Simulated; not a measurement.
# What PBE and r²SCAN cost for VOCl3

The system is a crystal of composition VOCl3. A run at the r²SCAN level (20 atoms, 5×3×2 k mesh) needed 84 s, on 1 thread of an Intel Xeon Platinum 8375C (Ice Lake). Every run below took under five minutes.

Cell: 20 atoms, space group Pnma, edges of 4.964, 9.377 and 11.533 Å, angles of 90°, 26.84 Å³ per atom. Single points with forces, stress, populations and field gradients, run with an electronic-structure code. Settings: a 5×3×2 k mesh; no spin polarisation. Each run used 1 thread of an Intel Xeon Platinum 8375C (Ice Lake).

| Method | Basis | Gap (eV) | Pressure (GPa) | Largest force (eV/Å) | Wall time | Notes |
| --- | --- | --- | --- | --- | --- | --- |
| PBE | PAW, 420 eV | 2.65 | 0.9 | 0.582 | 43 s | also fields on a grid |
| r²SCAN | PAW, 500 eV | 2.92 | −0.7 | 1.166 | 84 s |  |

No cost ratio is given, since the runs differ in settings. The forces show that the atoms are well away from equilibrium.

The r²SCAN run was launched with `dft run input.yaml --threads 1 --pin off --max-ram 2560MiB --backend cpu --events-out ev --progress --plain --runs-dir out`.

Times are wall-clock times, each measured once on a shared host, where other jobs can slow it. The program was a development build of December 2026, and later builds may differ in speed. Gaps are read on the k mesh, which can miss the band edges. The results hold for the settings shown, and need not be converged.
